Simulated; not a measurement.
# Timings for C2H7GeLi: r²SCAN, CCSD(T) and more

C2H7GeLi (SMILES [Li][GeH2][CH2]C) has 11 atoms, and is taken here as neutral and with spin multiplicity 1. A run at the CCSD(T)/def2-SVP level (104 basis functions) finished in 11 s, on 2 threads of an Arm Neoverse V1.

Neighbour distances include: Ge–C 2.00 Å, Li–Ge 2.47 Å, C–C 1.52 Å, Ge–H 1.57 Å. Single points, run with an electronic-structure code. Hardware for each run: 2 threads of an Arm Neoverse V1.
- PBE0 (def2-TZVPD, 208 functions; also forces): 8.4 s; energy −2164.58362 hartree, HOMO–LUMO gap 3.88 eV, dipole 7.16 D
- MP2 (def2-TZVPP, 227 functions; 11 frozen orbitals): 5.4 s; energy −2163.30895 hartree, correlation energy −0.66610 hartree
- CCSD(T) (def2-SVP, 104 functions; 11 frozen orbitals): 11 s; energy −2162.88363 hartree, correlation energy −0.59718 hartree

No ratio to PBE0/def2-TZVPD is drawn for MP2/def2-TZVPP or CCSD(T)/def2-SVP, since the runs differ in settings.

Another geometry was used too. Neighbour distances include: Ge–C 2.01 Å, Li–Ge 2.39 Å, C–C 1.52 Å, Ge–H 1.54 Å. Single point, computed with an electronic-structure code. Settings: def2-SVP (104 functions); no search from other starts. r²SCAN-D4 took 2.5 s on 2 threads of an Arm Neoverse V1. Result: energy −2164.54552 hartree.

The CCSD(T)/def2-SVP run was launched with `dft run input.yaml --threads 2 --pin off --max-ram 4350MiB --events-out events.jsonl --progress --plain --runs-dir runs`.

Times are wall-clock times, each measured once on a host shared with other jobs, which makes it rough. The program was a development build of December 2026, and later builds may differ in speed. Unless noted, its times include a search for a lower state from other starts. The results hold for the settings shown, and need not be converged.
